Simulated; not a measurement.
# How long does CCSD(T) take for AlGeSi2?

AlGeSi2 (SMILES [Si]1[Al]2[Ge]=[Si]12) has 4 atoms, and is taken here as neutral and with spin multiplicity 2. A run at the CCSD(T)/def2-SVP level (86 basis functions) took 18 s, on 1 thread of an AMD EPYC 9R45 (Zen 5). Every run below took under a minute.

Neighbour distances: Ge–Si 2.37 Å, Al–Ge 2.55 Å, Si–Si 2.28 Å, Al–Si 2.42 to 2.49 Å. Single points, run with an electronic-structure code. Settings: unrestricted. Each run used 1 thread of an AMD EPYC 9R45 (Zen 5).

| Method | Basis | Energy (hartree) | Correlation energy (hartree) | Wall time | Notes |
| --- | --- | --- | --- | --- | --- |
| MP2 | def2-TZVPP (174 functions) | −2895.57309 | −0.48780 | 52 s | 24 frozen orbitals |
| CCSD(T) | def2-SVP (86 functions) | −2895.01518 | −0.47869 | 18 s | 24 frozen orbitals |

No cost ratio is given, since the runs differ in settings. ⟨S²⟩ of the unrestricted determinant reaches 1.45, against 0.75 for a pure spin state. The T1 diagnostic reaches 0.059, so coupled cluster is less dependable here than usual.

Another geometry was used too. Neighbour distances: Ge–Si 2.36 Å, Al–Ge 2.43 Å, Si–Si 2.32 Å, Al–Si 2.40 to 2.54 Å. Single point, run with an electronic-structure code. Settings: def2-SVP (86 functions); unrestricted; no search from other starts. r²SCAN-D4 took 5.4 s on 1 thread of an AMD EPYC 9R45 (Zen 5). Result: energy −2897.74786 hartree.

The CCSD(T)/def2-SVP run was launched with `dft run input.yaml --threads 1 --pin off --max-ram 2610MiB --events-out events.jsonl --progress --plain --runs-dir runs`.

Times are wall-clock times, each measured once on a shared host, where other jobs can slow it. The times of the program are those of a development build of December 2026. Unless noted, its times include a search for a lower state from other starts. Results belong to these settings; their convergence is not shown here.
